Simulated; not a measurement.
How long does r²SCAN take for LiIn4?

The system is a periodic cell of composition LiIn4. A run at the r²SCAN level (5 atoms, 12×12×4 k mesh) took 4.7 min, on 1 thread of an Arm Neoverse V1. Every run below took under five minutes.

Cell: 5 atoms, edges of 3.406, 3.406 and 12.635 Å, angles of 97.6°, 97.6° and 60°, 25.10 Å³ per atom. Single points with forces, stress, bands on a path, DOS, Bader charges, populations and fields on a grid, run with an electronic-structure code. Settings: a 12×12×4 k mesh; no spin polarisation. Each one ran with 1 thread of an Arm Neoverse V1.

Method  Basis        Gap (eV)  Pressure (GPa)  Largest force (eV/Å)  Wall time
PBE     PAW, 420 eV  none      0.0             0.003                 2.5 min
PBEsol  PAW, 420 eV  none      −2.3            0.125                 2.3 min
r²SCAN  PAW, 500 eV  none      −1.5            0.134                 4.7 min

No ratio to PBE is drawn for r²SCAN, since the runs differ in settings.

The r²SCAN run was launched with:
    dft run input.yaml --threads 1 --pin off --max-ram 3072MiB --backend cpu --events-out ev --progress --plain --runs-dir out

Times are wall-clock times, each measured once on a shared host, where other jobs can slow it. The program was a development build of December 2026, and later builds may differ in speed. The results hold for the settings shown, and need not be converged.
